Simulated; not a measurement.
# Timings for MgH2SeO: r²SCAN, CCSD(T) and more

MgH2SeO (SMILES [OH+]1[MgH-][Se]1) has 5 atoms, and is taken here as neutral and with spin multiplicity 1. A run at the CCSD(T)/def2-TZVPP level (139 basis functions) took 1.8 min, on 1 thread of an Intel Xeon at 2.5 GHz (Skylake/Cascade Lake). Every run below took under five minutes.

Neighbour distances include: Mg–Se 2.48 Å, Se–O 1.99 Å, Mg–O 2.03 Å, Mg–H 1.70 Å. Single points, computed with an electronic-structure code. Hardware for each run: 1 thread of an Intel Xeon at 2.5 GHz (Skylake/Cascade Lake).

| Method | Basis | Energy (hartree) | Correlation energy (hartree) | HOMO–LUMO gap (eV) | Dipole (D) | Wall time | Notes |
| --- | --- | --- | --- | --- | --- | --- | --- |
| PBE0 | def2-TZVPD (150 functions) | −2677.63118 | – | 4.15 | 1.31 | 14 s | also forces |
| CCSD(T) | def2-TZVPP (139 functions) | −2676.28296 | −0.75812 | – | – | 1.8 min | 11 frozen orbitals |

No ratio is drawn from the two times, since the runs differ in settings.

Another geometry was used too. Neighbour distances include: Mg–Se 2.46 Å, Se–O 2.00 Å, Mg–O 1.93 Å, Mg–H 1.55 Å. Single point, computed with an electronic-structure code. Settings: def2-SVP (74 functions); no search from other starts. r²SCAN-D4 took 7.2 s on 1 thread of an Intel Xeon at 2.5 GHz (Skylake/Cascade Lake). Result: energy −2677.56678 hartree.

A busy host probably lengthened the run of r²SCAN-D4.

The CCSD(T)/def2-TZVPP run was launched with `dft run input.yaml --threads 1 --pin off --max-ram 2610MiB --events-out events.jsonl --progress --plain --runs-dir runs`.

Each time is the wall time of a single run on a shared host, where other jobs can slow it. The program was a development build of December 2026, and later builds may differ in speed. Unless noted, its times include a search for a lower state from other starts. The results hold for the settings shown, and need not be converged.
